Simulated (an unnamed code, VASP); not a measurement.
# How long does PBE0 take for Si30P?

The system is a supercell of composition Si30P with a charge of +1 per cell. A run at the PBE0 level (31 atoms, 1×1×1 shifted k mesh) finished in 5.3 min in VASP, with 1 MPI rank on an Intel Xeon Platinum 8375C (Ice Lake).

Cell: 31 atoms, edges of 9.474 Å, angles of 109.5°, 21.12 Å³ per atom. Single points with forces, computed with the unnamed code. Settings: a 1×1×1 shifted k mesh; no spin polarisation. Each one ran with one NVIDIA H100 GPU and 2 threads of an AMD EPYC 7R13 (Zen 3).
- LDA (plane waves to 420 eV with PAW): gap 0.59 eV, largest force 0.141 eV/Å
- PBE (plane waves to 550 eV with PAW): gap 0.62 eV, largest force 0.030 eV/Å
- r²SCAN (plane waves to 500 eV with PAW): gap 0.71 eV, largest force 0.210 eV/Å

No ratio to PBE is drawn for r²SCAN, since the runs differ in settings.

Cell: 31 atoms, edges of 9.474 Å, angles of 109.5°, 21.12 Å³ per atom. Its atoms' positions may differ from those above. Single point with forces and stress, run with VASP 6.6.1. Settings: plane waves to 400 eV with PAW (P, Si); a 1×1×1 shifted k mesh; no spin polarisation. PBE0 (PRECFOCK = Fast) took 5.3 min with 1 MPI rank on an Intel Xeon Platinum 8375C (Ice Lake). Result: largest force 0.227 eV/Å.

The time of PBE0 includes a first step with PBE, which took 70 s.

Each step of the PBE0 run was launched with `mpirun -np 1 vasp_std > vasp.out`.

Each time is the wall time of a single run on a host shared with other jobs, which makes it rough. Gaps lie between the cell's highest filled and lowest empty level on the k mesh. The 1×1×1 mesh is coarse, and a denser one would cost more. The results hold for the settings shown, and need not be converged.
